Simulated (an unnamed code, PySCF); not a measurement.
What PBE and CCSD(T) cost for BH4O4

BH4O4 has 9 atoms, and is taken here with a charge of −1 and with spin multiplicity 1. A run at the CCSD(T)/def2-TZVPD level (233 basis functions) needed 7.9 min in the unnamed code, on 2 threads of an Arm Neoverse V2, building on an earlier run.

Neighbour distances: B–O 1.48 Å, O–H 0.96 Å. Single points, run with the unnamed code. Settings: no search from other starts. Hardware for each run: 2 threads of an Arm Neoverse V2.

Method     Basis                       Energy (hartree)  Correlation energy (hartree)  HOMO–LUMO gap (eV)  Wall time  Notes
PBE-D4     def2-TZVPD (233 functions)  −328.16426        –                             3.85                2.4 s      started from an earlier run
revPBE-D4  def2-TZVPD (233 functions)  −328.42298        –                             3.72                2.4 s      started from an earlier run
r²SCAN-D4  def2-TZVPD (233 functions)  −328.35510        –                             4.71                4.4 s      started from an earlier run
HF         STO-3G (29 functions)       −322.07514        –                             25.45               0.10 s
B3LYP-D4   def2-TZVPD (233 functions)  −328.53382        –                             5.55                3.8 s      started from an earlier run
HSE06-D4   def2-TZVPD (233 functions)  −328.14820        –                             5.32                3.5 s      started from an earlier run
ωB97M-V    def2-TZVPD (233 functions)  −328.42129        –                             8.96                10 s       started from an earlier run
RPA@PBE    def2-TZVPD (233 functions)  −328.39645        −1.65712                      –                   7.0 s      5 frozen orbitals; started from an earlier run
CCSD(T)    def2-TZVPD (233 functions)  −327.94374        −1.14676                      –                   7.9 min    5 frozen orbitals; started from an earlier run

No ratio to PBE-D4/def2-TZVPD is drawn for the higher levels, because of a start from an earlier run.

Neighbour distances: B–O 1.48 Å, O–H 0.96 Å. NMR calculations, run with PySCF 2.14.0 (with in-house routines). Settings: pcSseg-2 (236 functions); density fitting. Each one ran with 1 thread of an Arm Neoverse V2.

Method  Mean H shielding (ppm)  HOMO–LUMO gap (eV)
PBE     31.89                   4.85
PBE0    31.88                   7.29

The CCSD(T)/def2-TZVPD run was launched with:
    dft run in.yaml --threads 2 --pin off --events-out ev --progress --plain --max-ram 4352MiB

Times are wall-clock times, each measured once on a shared host, where other jobs can slow it. The unnamed code was a development build of December 2026, and later builds may differ in speed. The results hold for the settings shown, and need not be converged.
